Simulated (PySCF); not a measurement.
C6H10NOP at 2 levels of theory: results, times and hardware

C6H10NOP (SMILES Cc1coc(N(C)C)p1) has 19 atoms, and is taken here as neutral and with spin multiplicity 1. An NMR calculation at the PBE0/pcSseg-1 level (210 basis functions) took 36 s in PySCF, on 1 thread of an Arm Neoverse V2. Every run below took under a minute.

Neighbour distances include: C–P 1.75 to 1.81 Å, C–O 1.34 to 1.36 Å, C–N 1.36 to 1.44 Å, C–C 1.35 to 1.49 Å. NMR calculations, computed with PySCF 2.14.0 (with in-house routines). Settings: pcSseg-1 (210 functions); density fitting. Hardware for each run: 1 thread of an Arm Neoverse V2.

Method   Mean C shielding (ppm)  Mean H shielding (ppm)  HOMO–LUMO gap (eV)  Wall time  Notes
PBE0     88.9                    28.08                   5.44                36 s       continuum solvent, tetrahydrofuran
ωB97X-D  87.8                    28.34                   8.87                46 s

No cost ratio is given, since the runs differ in settings.

Each time is the wall time of a single run on a host shared with other jobs, which makes it rough. Results belong to these settings; their convergence is not shown here.
